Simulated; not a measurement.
# How long does r²SCAN take for TlPb?

The system is a crystal of composition TlPb. A relaxation of cell and atoms at the r²SCAN level (2 atoms, 18×18×18 k mesh) needed 76 s, on 4 threads of an Arm Neoverse V1. Every run below took under five minutes.

Starting cell: 2 atoms, space group R-3m, edges of 6.152 Å, angles of 32.9°, 30.60 Å³ per atom. Relaxations of cell and atoms, run with an electronic-structure code. Settings: an 18×18×18 k mesh; no spin polarisation.

| Method | Basis | Relaxed volume (Å³/atom) | Gap (eV) | Wall time | Hardware |
| --- | --- | --- | --- | --- | --- |
| PBE | PAW, 420 eV | 31.55 | none | 2.7 min | 1 thread, Arm Neoverse V2 |
| r²SCAN | PAW, 500 eV | 30.53 | none | 76 s | 4 threads, Arm Neoverse V1 |

No ratio is drawn from the two times, since the runs differ in hardware and settings.

The r²SCAN run was launched with `dft run input.yaml --threads 4 --pin off --max-ram 8192MiB --backend cpu --events-out ev --progress --plain --runs-dir out`.

Each time is the wall time of a single run on a host shared with other jobs, which makes it rough. The times of the program are those of a development build of December 2026. The results hold for the settings shown, and need not be converged.
